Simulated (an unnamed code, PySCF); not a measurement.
# C3H9NO2Si: results and run times by method

C3H9NO2Si (SMILES CO[SiH2]NC(C)=O) has 16 atoms, and is taken here as neutral and with spin multiplicity 1.

Neighbour distances include: Si–O 1.60 Å, Si–N 1.77 Å, C–O 1.22 to 1.40 Å, C–N 1.35 Å. Single points, run with the unnamed code. Hardware for each run: 4 threads of an Arm Neoverse V1.

| Method | Basis | Energy (hartree) | Wall time | Notes |
| --- | --- | --- | --- | --- |
| r²SCAN-D4 | def2-SVP (147 functions) | −613.96123 | 2.3 s | no search from other starts |
| HF | STO-3G (48 functions) | −604.51476 | 0.22 s |  |

No cost ratio is given, since the runs differ in settings.

Another geometry was used too. Neighbour distances include: Si–O 1.62 Å, Si–N 1.74 Å, C–O 1.21 to 1.39 Å, C–N 1.35 Å. NMR calculation with field gradients and fields on a grid, computed with PySCF 2.14.0 (with in-house routines). Settings: pcSseg-1 (171 functions); density fitting; PBE0. Result: mean C shielding 102.0 ppm, mean H shielding 28.16 ppm, HOMO–LUMO gap 8.13 eV.

The r²SCAN-D4/def2-SVP run was launched with `dft run input.yaml --threads 4 --pin off --max-ram 7830MiB --events-out events.jsonl --progress --plain --runs-dir runs`.

Each time is the wall time of a single run on a host shared with other jobs, which makes it rough. The times of the unnamed code are those of a development build of December 2026. Unless noted, its times include a search for a lower state from other starts. The results hold for the settings shown, and need not be converged.
